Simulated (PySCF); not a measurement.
Timings for C3N3Nd: revPBE, ωB97X and more

C3N3Nd has 7 atoms, and is taken here as neutral and with spin multiplicity 1. A run at the ωB97X level (117 basis functions) needed 7.4 s in PySCF, on 2 threads of an Intel Xeon 6975P-C (Granite Rapids), building on an earlier run. Every run below took under ten seconds.

Neighbour distances: Nd–N 2.28 Å, C–N 1.19 Å. Single points with forces, computed with PySCF 2.14.0. Settings: Nd lcecp-1-SVP with ECP49, N def2-SVP, C def2-SVP (117 functions); density fitting; 3 f electrons in the core, outside the multiplicity; started from an earlier run. Each one ran with 2 threads of an Intel Xeon 6975P-C (Granite Rapids).

Method  Energy (hartree)  HOMO–LUMO gap (eV)  Wall time
revPBE  −312.26348        2.79                6.0 s
M06-L   −312.26070        3.82                8.4 s
r²SCAN  −312.14216        3.64                7.7 s
ωB97X   −312.21713        9.84                7.4 s

No ratio to revPBE is drawn for M06-L, r²SCAN or ωB97X, because of a start from an earlier run.

The ωB97X run was launched with:
    OMP_NUM_THREADS=2 python run.py

Each time is the wall time of a single run on a shared host, where other jobs can slow it. Results belong to these settings; their convergence is not shown here.
